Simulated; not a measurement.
# The cost of calculations on NaGa96N96

The system is a supercell of composition NaGa96N96 with a charge of +1 per cell. A run at the HSE06 level (193 atoms, 1×1×1 shifted k mesh) needed 3.7 min, on one NVIDIA GB200 GPU and 8 threads of an Arm Neoverse V2. Every run below took under five minutes.

Cell: 193 atoms, edges of 12.731, 16.538 and 10.371 Å, angles of 90°, 11.31 Å³ per atom. Single point with forces, populations and analysis of states, computed with an electronic-structure code. Settings: plane waves to 420 eV with PAW; a 1×1×1 shifted k mesh; no spin polarisation; symmetry off. HSE06 took 3.7 min on one NVIDIA GB200 GPU and 8 threads of an Arm Neoverse V2. Result: gap 3.99 eV, largest force 0.119 eV/Å.

Starting cell: 193 atoms, edges of 12.731, 16.538 and 10.371 Å, angles of 90°, 11.31 Å³ per atom. Its atoms' positions may differ from those above. Relaxation of the atoms, run with an electronic-structure code. Further output: populations. Settings: plane waves to 420 eV with PAW; a 1×1×1 shifted k mesh; no spin polarisation; symmetry off. PBEsol took 9.7 s on one NVIDIA GB200 GPU and 8 threads of an Arm Neoverse V2. Result: gap 2.69 eV.

The HSE06 run was launched with `dft run in.yaml --threads 8 --pin off --max-ram 118750MiB --runs-dir r --events-out ev --progress --plain --backend cuda --devices 0, --max-vram 170GiB`.

Each time is the wall time of a single run on a host shared with other jobs, which makes it rough. Other jobs may have used the GPU too. The program was a development build of December 2026, and later builds may differ in speed. Gaps lie between the cell's highest filled and lowest empty level on the k mesh. Results belong to these settings; their convergence is not shown here.
